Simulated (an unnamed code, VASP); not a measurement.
# How long does r²SCAN take for Cs3BiCl6?

The system is a crystal of composition Cs3BiCl6. A relaxation of cell and atoms at the r²SCAN+rVV10 level (10 atoms, 4×4×4 k mesh) needed 4.4 min in the unnamed code, on 4 threads of an Intel Xeon at 2.5 GHz (Skylake/Cascade Lake).

Starting cell: 10 atoms, space group R-3, edges of 8.023 Å, angles of 63.4°, 39.25 Å³ per atom. Relaxation of cell and atoms, computed with the unnamed code. Further output: fields on a grid. Settings: plane waves to 500 eV with PAW; a 4×4×4 k mesh; no spin polarisation. r²SCAN+rVV10 took 4.4 min on 4 threads of an Intel Xeon at 2.5 GHz (Skylake/Cascade Lake). Result: relaxed volume 38.51 Å³/atom, gap 4.52 eV.

The cell is the same as at the start above. Single point with forces and stress, run with VASP 6.6.1. Settings: plane waves to 500 eV with PAW (Bi_d, Cl, Cs_sv); a 4×4×4 k mesh; no spin polarisation; PBEsol. Result: gap 4.04 eV, pressure 0.0 GPa.

The r²SCAN+rVV10 run was launched with `dft run input.yaml --threads 4 --pin off --max-ram 4608MiB --backend cpu --events-out ev --progress --plain --runs-dir out`.

Each time is the wall time of a single run on a host shared with other jobs, which makes it rough. The times of the unnamed code are those of a development build of December 2026. Gaps are read on the k mesh, which can miss the band edges. The results hold for the settings shown, and need not be converged.
